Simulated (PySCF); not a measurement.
# What PBE and PBE0 cost for C4H9O4P

C4H9O4P (SMILES COP1(=O)OCC(C)O1) has 18 atoms, and is taken here as neutral and with spin multiplicity 1. An NMR calculation at the PBE0/pcSseg-1 level (205 basis functions) took 38 s in PySCF, on 1 thread of an Intel Xeon Platinum 8375C (Ice Lake). Every run below took under a minute.

Neighbour distances: P–O 1.47 to 1.62 Å, C–O 1.42 to 1.43 Å, C–C 1.51 to 1.54 Å, C–H 1.10 Å. NMR calculations, computed with PySCF 2.14.0 (with in-house routines). Settings: pcSseg-1 (205 functions); density fitting. Each run used 1 thread of an Intel Xeon Platinum 8375C (Ice Lake).
- PBE: 53 s; mean C shielding 122.7 ppm, mean H shielding 28.09 ppm, HOMO–LUMO gap 6.66 eV
- PBE0 (continuum solvent, chloroform): 38 s; mean C shielding 128.6 ppm, mean H shielding 28.08 ppm, HOMO–LUMO gap 9.44 eV

No ratio is drawn from the two times, since the runs differ in settings.

Each time is the wall time of a single run on a shared host, where other jobs can slow it. Results belong to these settings; their convergence is not shown here.
